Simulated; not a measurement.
# How long does r²SCAN take for NiP3?

The system is a crystal of composition NiP3. A relaxation of cell and atoms at the r²SCAN level (16 atoms, 8×8×8 k mesh) took 2.2 min, on 4 threads of an Arm Neoverse V1. Every run below took under five minutes.

Starting cell: 16 atoms, space group Im-3, edges of 6.745 Å, angles of 109.5°, 14.76 Å³ per atom. Relaxations of cell and atoms, computed with an electronic-structure code. Settings: an 8×8×8 k mesh; no spin polarisation.
- PBE-D3(BJ) (plane waves to 420 eV with PAW (an earlier set)): 30 s on 8 threads of an AMD EPYC 7R43 (Zen 3); relaxed volume 14.47 Å³/atom, no gap
- PBEsol (plane waves to 420 eV with PAW (an earlier set)): 27 s on 8 threads of an AMD EPYC 7R43 (Zen 3); relaxed volume 14.47 Å³/atom, no gap
- r²SCAN (plane waves to 500 eV with PAW): 2.2 min on 4 threads of an Arm Neoverse V1; relaxed volume 14.81 Å³/atom, no gap

No ratio to PBE-D3(BJ) is drawn for r²SCAN, since the runs differ in hardware and settings.

The r²SCAN run was launched with `dft run input.yaml --threads 4 --pin off --max-ram 8192MiB --backend cpu --events-out ev --progress --plain --runs-dir out`.

Each time is the wall time of a single run on a host shared with other jobs, which makes it rough. The program was a development build of December 2026, and later builds may differ in speed. The results hold for the settings shown, and need not be converged.
